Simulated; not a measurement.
# Timings for C4H10BClSi: r²SCAN, CCSD(T) and more

C4H10BClSi (SMILES B[SiH2]CC=C(C)Cl) has 17 atoms, and is taken here as neutral and with spin multiplicity 1. A run at the CCSD(T)/def2-SVP level (156 basis functions) took 31 s, on 4 threads of an Arm Neoverse V2. Every run below took under a minute.

Neighbour distances include: C–Cl 1.76 Å, Si–C 1.92 Å, B–Si 2.02 Å, C–C 1.34 to 1.50 Å. Single points, run with an electronic-structure code. Hardware for each run: 4 threads of an Arm Neoverse V2.

| Method | Basis | Energy (hartree) | Correlation energy (hartree) | Wall time | Notes |
| --- | --- | --- | --- | --- | --- |
| MP2 | def2-TZVPP (379 functions) | −931.53018 | −1.08704 | 13 s | 15 frozen orbitals |
| CCSD(T) | def2-SVP (156 functions) | −930.97487 | −0.99041 | 31 s | 15 frozen orbitals |

No ratio is drawn from the two times, since the runs differ in settings.

Another geometry was used too. Neighbour distances include: C–Cl 1.74 Å, Si–C 1.95 Å, B–Si 1.96 Å, C–C 1.33 to 1.49 Å. Single point, run with an electronic-structure code. Settings: def2-SVP (156 functions); no search from other starts. r²SCAN-D4 took 1.9 s on 4 threads of an Arm Neoverse V2. Result: energy −932.37950 hartree.

The CCSD(T)/def2-SVP run was launched with `dft run input.yaml --threads 4 --pin off --max-ram 7830MiB --events-out events.jsonl --progress --plain --runs-dir runs`.

Times are wall-clock times, each measured once on a shared host, where other jobs can slow it. The times of the program are those of a development build of December 2026. Unless noted, its times include a search for a lower state from other starts. Results belong to these settings; their convergence is not shown here.
